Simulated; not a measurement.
The cost of calculations on C12H14CoN2O4S2

C12H14CoN2O4S2 has 35 atoms, and is taken here with a charge of −1 and with spin multiplicity 3, which need not be its ground state. A run at the RPA@PBE/def2-SVP level (389 basis functions) needed 11 s, on one NVIDIA H100 GPU and 2 threads of an AMD EPYC 7R13 (Zen 3), building on an earlier run. Every run below took under a minute.

Neighbour distances include: Co–O 1.90 to 2.10 Å, Co–N 1.91 Å, C–S 1.63 Å, C–O 1.26 to 1.28 Å. Single points, computed with an electronic-structure code. Settings: unrestricted; no search from other starts. Each run used one NVIDIA H100 GPU and 2 threads of an AMD EPYC 7R13 (Zen 3).

Method     Basis                      Energy (hartree)  Correlation energy (hartree)  Wall time  Notes
PBE-D4     def2-TZVP (761 functions)  −3054.30649       –                             9.0 s      density fitting; started from an earlier run
r²SCAN-D4  def2-TZVP (761 functions)  −3055.34431       –                             15 s       density fitting; started from an earlier run
HF         STO-3G (140 functions)     −3012.71326       –                             13 s
B3LYP-D4   def2-TZVP (761 functions)  −3055.98506       –                             13 s       density fitting; started from an earlier run
HSE06-D4   def2-TZVP (761 functions)  −3054.27733       –                             32 s       density fitting; started from an earlier run
PBE0-D4    def2-TZVP (761 functions)  −3054.34367       –                             18 s       density fitting; started from an earlier run
MP2        def2-SVP (389 functions)   −3049.62681       −3.23461                      15 s       33 frozen orbitals; started from an earlier run
RPA@PBE    def2-SVP (389 functions)   −3051.22904       −5.22813                      11 s       33 frozen orbitals; started from an earlier run

No ratio to PBE-D4/def2-TZVP is drawn for the higher levels, because of different settings or a start from an earlier run. ⟨S²⟩ of the unrestricted determinant reaches 2.84, against 2.00 for a pure spin state.

The RPA@PBE/def2-SVP run was launched with:
    dft run in.yaml --threads 2 --pin off --events-out ev --progress --plain --max-ram 22528MiB --backend cuda --devices 0, --max-vram 18GiB

Times are wall-clock times, each measured once on a shared host, where other jobs can slow it. Other jobs may have used the GPU too. The program was a development build of December 2026, and later builds may differ in speed. The results hold for the settings shown, and need not be converged.
